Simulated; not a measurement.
# C2HLiS: results and run times by method

C2HLiS (SMILES S=[C]1[Li-][CH+]1) has 5 atoms, and is taken here as neutral and with spin multiplicity 1. A run at the r²SCAN-D4/def2-SVP level (60 basis functions) took 1.0 s, on 2 threads of an Arm Neoverse V2. Every run below took under ten seconds.

Neighbour distances: C–S 1.61 Å, C–C 1.26 Å, Li–C 1.98 to 2.13 Å, C–H 1.07 Å. Single points, run with an electronic-structure code. Each run used 2 threads of an Arm Neoverse V2.

| Method | Basis | Energy (hartree) | Wall time | Notes |
| --- | --- | --- | --- | --- |
| r²SCAN-D4 | def2-SVP (60 functions) | −482.23496 | 1.0 s | no search from other starts |
| HF | STO-3G (25 functions) | −475.81748 | 0.08 s |  |

No cost ratio is given, since the runs differ in settings.

The r²SCAN-D4/def2-SVP run was launched with `dft run input.yaml --threads 2 --pin off --max-ram 4350MiB --events-out events.jsonl --progress --plain --runs-dir runs`.

Times are wall-clock times, each measured once on a host shared with other jobs, which makes it rough. The times of the program are those of a development build of December 2026. Unless noted, its times include a search for a lower state from other starts. Results belong to these settings; their convergence is not shown here.
